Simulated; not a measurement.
# The cost of calculations on C12H11F5OS

C12H11F5OS (SMILES CC(=O)SCCCCc1c(F)c(F)c(F)c(F)c1F) has 30 atoms, and is taken here as neutral and with spin multiplicity 1. A run at the RPA@PBE/def2-SVP level (325 basis functions) finished in 6.5 s, on one NVIDIA H100 GPU and 2 threads of an AMD EPYC 7R13 (Zen 3), building on an earlier run. Every run below took under ten seconds.

Neighbour distances include: C–S 1.81 to 1.83 Å, C–F 1.33 to 1.34 Å, C–O 1.22 Å, C–C 1.40 to 1.54 Å. Single points, run with an electronic-structure code. Settings: no search from other starts. Hardware for each run: one NVIDIA H100 GPU and 2 threads of an AMD EPYC 7R13 (Zen 3).

| Method | Basis | Energy (hartree) | Correlation energy (hartree) | HOMO–LUMO gap (eV) | Dipole (D) | Wall time | Notes |
| --- | --- | --- | --- | --- | --- | --- | --- |
| PBE-D4 | def2-SVP (325 functions) | −1434.34747 | – | 4.43 | – | 7.5 s | started from an earlier run |
| r²SCAN-D4 | def2-TZVP (661 functions) | −1436.42610 | – | 4.83 | 2.75 | 7.5 s | density fitting; started from an earlier run; also forces |
| HF | 6-31G (197 functions) | −1429.93304 | – | 12.61 | – | 5.5 s |  |
| B3LYP-D4 | 6-31G (197 functions) | −1436.25129 | – | 6.04 | – | 9.5 s |  |
| PBE0-D4 | def2-SVP (325 functions) | −1434.40629 | – | 6.42 | – | 4.4 s | started from an earlier run |
| MP2 | def2-SVP (325 functions) | −1432.24773 | −2.82444 | – | – | 6.0 s | 23 frozen orbitals; started from an earlier run |
| RPA@PBE | def2-SVP (325 functions) | −1433.56646 | −4.31022 | – | – | 6.5 s | 23 frozen orbitals; started from an earlier run |

No ratio to PBE-D4/def2-SVP is drawn for the higher levels, because of different settings or a start from an earlier run.

The RPA@PBE/def2-SVP run was launched with `dft run in.yaml --threads 2 --pin off --events-out ev --progress --plain --max-ram 32768MiB --backend cuda --devices 0, --max-vram 18GiB`.

Each time is the wall time of a single run on a shared host, where other jobs can slow it. Other jobs may have used the GPU too. The program was a development build of December 2026, and later builds may differ in speed. The results hold for the settings shown, and need not be converged.
